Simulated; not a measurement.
# Si47C47Cl at 3 levels of theory: results, times and hardware

The system is a supercell of composition Si47C47Cl with a charge of −1 per cell. A run at the HSE06 level (95 atoms, 1×1×1 shifted k mesh) needed 11 s, on one NVIDIA H100 GPU and 4 threads of an AMD EPYC 7R13 (Zen 3), building on an earlier run. Every run below took under a minute.

Cell: 95 atoms, edges of 10.718, 10.718 and 10.129 Å, angles of 90°, 90° and 120°, 10.61 Å³ per atom. Single points with forces, computed with an electronic-structure code. Settings: no spin polarisation. Hardware for each run: one NVIDIA H100 GPU and 4 threads of an AMD EPYC 7R13 (Zen 3).

| Method | Basis | k mesh | Gap (eV) | Largest force (eV/Å) | Wall time | Notes |
| --- | --- | --- | --- | --- | --- | --- |
| PBE | PAW (an earlier set), 420 eV | 2×2×2 shifted | 1.03 | 0.052 | 5.6 s | started from an earlier run; also populations and analysis of states |
| r²SCAN | PAW (an earlier set), 500 eV | 1×1×1 shifted | 1.59 | 0.304 | 2.7 s |  |
| HSE06 | PAW (an earlier set), 420 eV | 1×1×1 shifted | 2.11 | 0.423 | 11 s | started from an earlier run; also populations and analysis of states |

No ratio to PBE is drawn for r²SCAN or HSE06, since the runs differ in settings.

Each time is the wall time of a single run on a shared host, where other jobs can slow it. Other jobs may have used the GPU too. The program was a development build of December 2026, and later builds may differ in speed. Gaps lie between the cell's highest filled and lowest empty level on the k mesh. The results hold for the settings shown, and need not be converged.
